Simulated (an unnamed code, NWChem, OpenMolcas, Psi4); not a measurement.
Timings for C4H10O: PBE, CCSD(T) and more

C4H10O has 15 atoms, and is taken here with a charge of +1 and with spin multiplicity 2.

Neighbour distances: C–O 1.41 Å, C–C 1.52 Å, O–H 0.96 Å, C–H 1.09 to 1.10 Å. Single points, run with NWChem 7.3.0. Settings: unrestricted.

Method  Basis                    Energy (hartree)  Correlation energy (hartree)  Wall time  Hardware                                               Notes
PBE     cc-pVDZ (120 functions)  −233.01064        –                             8.8 min    1 thread, Intel Xeon 6975P-C (Granite Rapids)
TPSS    cc-pVDZ (120 functions)  −233.36015        –                             11 min     1 thread, Intel Xeon Platinum 8375C (Ice Lake)
HF      cc-pVDZ (120 functions)  −231.82834        –                             5.7 min    1 thread, Intel Xeon Platinum 8259CL (Cascade Lake)
B3LYP   cc-pVDZ (120 functions)  −233.31171        –                             2.0 min    1 thread, Intel Xeon Platinum 8488C (Sapphire Rapids)
PBE0    cc-pVDZ (120 functions)  −233.03671        –                             1.9 min    1 thread, Intel Xeon Platinum 8488C (Sapphire Rapids)
ωB97X   cc-pVDZ (120 functions)  −233.24478        –                             3.7 min    1 thread, AMD EPYC 9R45 (Zen 5)
B2PLYP  cc-pVDZ (120 functions)  −233.04562        –                             95 s       1 thread, AMD EPYC 9R45 (Zen 5)                        5 frozen orbitals
MP2     cc-pVDZ (120 functions)  −232.55364        −0.72530                      6.4 min    1 thread, Intel Xeon Platinum 8259CL (Cascade Lake)    5 frozen orbitals
CCSD    3-21G (65 functions)     −231.05213        −0.52191                      2.3 min    1 thread, AMD EPYC 7R43 (Zen 3)                        5 frozen orbitals

With matching settings and hardware, B2PLYP/cc-pVDZ took about 0.43 times as long as ωB97X/cc-pVDZ. A ratio under one can come from fewer iterations or a quieter host. No ratio to ωB97X/cc-pVDZ is drawn for MP2/cc-pVDZ or CCSD/3-21G, since the runs differ in hardware and settings.

The geometry is the same as above. Single points, computed with Psi4 1.11. Settings: cc-pVDZ (120 functions); unrestricted.

Method      Energy (hartree)  Correlation energy (hartree)  Notes
PBE         −233.01064        –                             also forces
r²SCAN      −233.18006        –                             also forces
HF          −231.82834        –                             also forces
B3LYP       −233.31171        –                             also forces
DSD-PBEP86  −232.79969        –                             5 frozen orbitals; density fitting for correlation
MP2         −232.55364        −0.72530                      5 frozen orbitals

No ratio to PBE is drawn for the higher levels, since the runs differ in hardware and settings.

The geometry is the same as above. Single points, computed with the unnamed code. Settings: cc-pVDZ (120 functions); unrestricted. Each run used 1 thread of an Arm Neoverse V2.

Method   Energy (hartree)  Correlation energy (hartree)  Notes
PBE      −233.01064        –
r²SCAN   −233.18005        –
HF       −231.82834        –
B3LYP    −233.31171        –
MP2      −232.55364        −0.72530                      5 frozen orbitals
CCSD(T)  −232.65484        −0.82650                      5 frozen orbitals

No ratio to PBE is drawn for the higher levels, because of different settings or searches for a lower state. MP2 gives 88 % of the correlation energy of CCSD(T).

The geometry is the same as above. Single points, run with OpenMolcas 26.06. Settings: cc-pVDZ (120 functions); unrestricted. Each run used 1 thread of an Intel Xeon Platinum 8488C (Sapphire Rapids).

Method  Energy (hartree)
PBE     −233.01064
r²SCAN  −233.18005
HF      −231.82834
B3LYP   −233.31171

The CCSD(T)/cc-pVDZ run was launched with:
    dft run run.yaml --threads 1 --pin off --max-ram 3480MiB --events-out events.jsonl --progress --plain --runs-dir runs

Each time is the wall time of a single run on a shared host, where other jobs can slow it. The results hold for the settings shown, and need not be converged.
